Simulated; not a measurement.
# How long does r²SCAN take for GeSi2H5F?

GeSi2H5F (SMILES F[SiH2][GeH]=[SiH2]) has 9 atoms, and is taken here as neutral and with spin multiplicity 1. A run at the r²SCAN-D4/def2-SVP level (107 basis functions) needed 1.7 s, on 2 threads of an Intel Xeon Platinum 8259CL (Cascade Lake). Every run below took under ten seconds.

Neighbour distances: Ge–Si 2.31 to 2.40 Å, Si–F 1.63 Å, Ge–H 1.59 Å, Si–H 1.46 to 1.48 Å. Single points, run with an electronic-structure code. Hardware for each run: 2 threads of an Intel Xeon Platinum 8259CL (Cascade Lake).

| Method | Basis | Energy (hartree) | HOMO–LUMO gap (eV) | Wall time | Notes |
| --- | --- | --- | --- | --- | --- |
| r²SCAN-D4 | def2-SVP (107 functions) | −2758.20358 | 2.32 | 1.7 s | no search from other starts |
| HF | STO-3G (46 functions) | −2723.82999 | – | 0.36 s |  |

No cost ratio is given, since the runs differ in settings.

The r²SCAN-D4/def2-SVP run was launched with `dft run input.yaml --threads 2 --pin off --max-ram 4350MiB --events-out events.jsonl --progress --plain --runs-dir runs`.

Times are wall-clock times, each measured once on a host shared with other jobs, which makes it rough. The program was a development build of December 2026, and later builds may differ in speed. Unless noted, its times include a search for a lower state from other starts. Results belong to these settings; their convergence is not shown here.
